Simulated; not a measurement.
# Timings for CHLiOSi: HF and r²SCAN

CHLiOSi has 5 atoms, and is taken here as neutral and with spin multiplicity 3, which need not be its ground state. A run at the r²SCAN-D4/def2-SVP level (60 basis functions) took 8.8 s, on 1 thread of an Intel Xeon at 2.5 GHz (Skylake/Cascade Lake). Every run below took under ten seconds.

Neighbour distances include: Si–O 1.80 Å, Si–C 1.91 Å, Li–Si 2.43 Å, C–O 1.40 Å. Single points, run with an electronic-structure code. Settings: unrestricted. Hardware for each run: 1 thread of an Intel Xeon at 2.5 GHz (Skylake/Cascade Lake).

| Method | Basis | Energy (hartree) | Wall time | Notes |
| --- | --- | --- | --- | --- |
| r²SCAN-D4 | def2-SVP (60 functions) | −410.57551 | 8.8 s | no search from other starts |
| HF | STO-3G (25 functions) | −404.69356 | 2.5 s |  |

No cost ratio is given, since the runs differ in settings. A busy host probably lengthened the runs of r²SCAN-D4/def2-SVP and HF/STO-3G.

The r²SCAN-D4/def2-SVP run was launched with `dft run input.yaml --threads 1 --pin off --max-ram 2610MiB --events-out events.jsonl --progress --plain --runs-dir runs`.

Each time is the wall time of a single run on a host shared with other jobs, which makes it rough. The times of the program are those of a development build of December 2026. Unless noted, its times include a search for a lower state from other starts. The results hold for the settings shown, and need not be converged.
